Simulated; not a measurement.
How long does r²SCAN take for YPdGe2?

The system is a periodic cell of composition YPdGe2. A run at the r²SCAN level (16 atoms, 6×6×8 k mesh) needed 3.9 min, on 4 threads of an Arm Neoverse V1. Every run below took under five minutes.

Cell: 16 atoms, edges of 9.529, 9.529 and 4.324 Å, angles of 103°, 103° and 54.4°, 19.31 Å³ per atom. Single point with forces, stress and populations, run with an electronic-structure code. Settings: plane waves to 500 eV with PAW; a 6×6×8 k mesh; no spin polarisation. r²SCAN took 3.9 min on 4 threads of an Arm Neoverse V1. Result: no gap, pressure 0.0 GPa, largest force 0.075 eV/Å.

Another cell: 16 atoms, space group C2/m, edges of 9.933, 9.933 and 4.290 Å, angles of 109.3°, 109.3° and 55.1°, 20.13 Å³ per atom. Single point with forces and stress, computed with an electronic-structure code. Settings: plane waves to 420 eV with PAW; a 6×6×8 k mesh; no spin polarisation. PBEsol took 87 s on 4 threads of an Arm Neoverse V1. Result: no gap, pressure −4.0 GPa, largest force 2.299 eV/Å.

The forces show that the atoms are well away from equilibrium.

The r²SCAN run was launched with:
    dft run input.yaml --threads 4 --pin off --max-ram 7168MiB --backend cpu --events-out ev --progress --plain --runs-dir out

Times are wall-clock times, each measured once on a host shared with other jobs, which makes it rough. The times of the program are those of a development build of December 2026. Results belong to these settings; their convergence is not shown here.
